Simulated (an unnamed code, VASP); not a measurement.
# The cost of calculations on BSi23O47

The system is a supercell of composition BSi23O47. A run at the HSE06 level (71 atoms, 1×1×1 k mesh) took 70 s in the unnamed code, on 8 threads of an Intel Xeon 6975P-C (Granite Rapids), building on an earlier run.

Cell: 71 atoms, edges of 10.042, 10.042 and 11.019 Å, angles of 90°, 90° and 120°, 13.55 Å³ per atom. Single points with forces, run with the unnamed code. Settings: spin-polarised; total moment held. Each run used 8 threads of an Intel Xeon 6975P-C (Granite Rapids).

| Method | Basis | k mesh | Gap (eV) | Largest force (eV/Å) | Net moment (μB) | Wall time | Notes |
| --- | --- | --- | --- | --- | --- | --- | --- |
| PBE | PAW (an earlier set), 420 eV | 2×2×2 shifted | 1.88 | 0.033 | 1.00 | 40 s | started from an earlier run; also populations, field gradients and analysis of states |
| r²SCAN | PAW (an earlier set), 500 eV | 1×1×1 | 2.67 | 0.487 | 1.00 | 12 s |  |
| HSE06 | PAW (an earlier set), 420 eV | 1×1×1 | 3.28 | 0.592 | 1.00 | 70 s | started from an earlier run; also populations, field gradients and analysis of states |

No ratio to PBE is drawn for r²SCAN or HSE06, since the runs differ in settings.

The cell is the same as above. Single points with forces, stress and populations, run with VASP 6.6.1. Settings: a 1×1×1 k mesh; spin-polarised; total moment held.

| Method | Basis | Pressure (GPa) | Largest force (eV/Å) | Net moment (μB) | Notes |
| --- | --- | --- | --- | --- | --- |
| PBE | PAW (B, O, Si), 520 eV | −0.1 | 0.044 | 1.00 |  |
| r²SCAN | PAW (B, O, Si), 580 eV | −5.2 | 0.475 | 1.00 | also fields on a grid |

The HSE06 run was launched with `dft run input.yaml --threads 8 --pin off --max-ram 19783MiB --backend cpu --events-out ev --progress --plain --runs-dir out`.

Times are wall-clock times, each measured once on a shared host, where other jobs can slow it. The unnamed code was a development build of December 2026, and later builds may differ in speed. With spin, its times can include a search for a lower state. Gaps lie between the cell's highest filled and lowest empty level on the k mesh. The 1×1×1 mesh is coarse, and a denser one would cost more. The results hold for the settings shown, and need not be converged.
